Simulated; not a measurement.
# How long does CCSD(T) take for CH2OSSi?

CH2OSSi has 6 atoms, and is taken here as neutral and with spin multiplicity 1. A run at the CCSD(T)/def2-TZVPP level (174 basis functions) took 36 s, on 2 threads of an Intel Xeon Platinum 8259CL (Cascade Lake). Every run below took under a minute.

Neighbour distances: Si–S 1.95 Å, C–O 1.20 Å, C–H 1.10 Å. No bond of normal length joins CH2O and SiS, which come within 2.51 Å. Single points, computed with an electronic-structure code. Settings: def2-TZVPP (174 functions). Each run used 2 threads of an Intel Xeon Platinum 8259CL (Cascade Lake).
- PBE-D4: 2.6 s; energy −801.83392 hartree
- r²SCAN-D4: 4.4 s; energy −802.15416 hartree
- B3LYP-D4: 4.3 s; energy −802.32069 hartree
- PBE0-D4: 3.6 s; energy −801.88409 hartree, HOMO–LUMO gap 4.95 eV
- ωB97M-V: 11 s; energy −802.20028 hartree
- CCSD(T) (12 frozen orbitals): 36 s; energy −801.14040 hartree, correlation energy −0.72455 hartree

At the same numerical settings on the same kind of machine, r²SCAN-D4 took about 1.7 times as long as PBE-D4, ωB97M-V about 4.0 times and CCSD(T) about 14 times.

The CCSD(T) run was launched with `dft run in.yaml --threads 2 --pin off --events-out ev --progress --plain --max-ram 4352MiB`.

Times are wall-clock times, each measured once on a shared host, where other jobs can slow it. The times of the program are those of a development build of December 2026. Unless noted, its times include a search for a lower state from other starts. Results belong to these settings; their convergence is not shown here.
